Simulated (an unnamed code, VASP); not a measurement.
What PBE and HSE06 cost for PtS2

The system is a crystal of composition PtS2. A run at the HSE06 level (3 atoms, 4×4×4 k mesh) finished in 5.8 min in VASP, with 1 MPI rank on an AMD EPYC 9R45 (Zen 5).

Cell: 3 atoms, space group Fm-3m, edges of 4.208 Å, angles of 60°, 17.57 Å³ per atom. Single points, computed with VASP 6.6.1. Settings: no spin polarisation.

Method  Basis                k mesh  Gap (eV)  Pressure (GPa)  Wall time  Hardware                                         Notes
PBE     PAW (Pt, S), 500 eV  4×4×4   none      1.3             4.7 s      1 MPI rank, Intel Xeon 6975P-C (Granite Rapids)  also fields on a grid
r²SCAN  PAW (Pt, S), 520 eV  6×6×6   none      −0.1            45 s       1 MPI rank, AMD EPYC 9R14 (Zen 4)                also fields on a grid
HSE06   PAW (Pt, S), 520 eV  4×4×4   none      −3.1            5.8 min    1 MPI rank, AMD EPYC 9R45 (Zen 5)

No ratio to PBE is drawn for r²SCAN or HSE06, since the runs differ in hardware and settings. The times of r²SCAN and HSE06 include a first step with PBE, which took 7.9 s and 4.1 s.

Starting cell: 3 atoms, space group Fm-3m, edges of 4.223 Å, angles of 60°, 17.75 Å³ per atom. Relaxation of cell and atoms, run with the unnamed code. Settings: plane waves to 500 eV with PAW; a 6×6×6 k mesh; no spin polarisation; r²SCAN. Result: relaxed volume 17.57 Å³/atom, no gap.

Each step of the HSE06 run was launched with:
    mpirun -np 1 vasp_std > vasp.out

Each time is the wall time of a single run on a shared host, where other jobs can slow it. The 4×4×4 mesh is coarse, and a denser one would cost more. Results belong to these settings; their convergence is not shown here.
